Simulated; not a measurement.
In2I4Cl2: results and run times by method

In2I4Cl2 has 8 atoms, and is taken here with a charge of −1 and with spin multiplicity 2. A run at the PBE0-D4/def2-SVP level (192 basis functions) took 16 s, on 4 threads of an Arm Neoverse V2.

Neighbour distances: In–I 2.67 Å, In–Cl 2.57 Å. Single points, computed with an electronic-structure code. Settings: def2-SVP (192 functions); unrestricted; no search from other starts; core potential. Each one ran with 4 threads of an Arm Neoverse V2.

Method   Energy (hartree)  Wall time  Notes
BLYP-D4  −2491.31583       8.5 s      started from an earlier run
PBE-D4   −2491.21431       7.5 s      started from an earlier run
PBE0-D4  −2491.39439       16 s

No ratio to PBE-D4 is drawn for PBE0-D4, since the runs differ in settings.

The PBE0-D4 run was launched with:
    dft run in.yaml --threads 4 --pin off --events-out ev --progress --plain --max-ram 6963MiB

Times are wall-clock times, each measured once on a host shared with other jobs, which makes it rough. The times of the program are those of a development build of December 2026. Results belong to these settings; their convergence is not shown here.
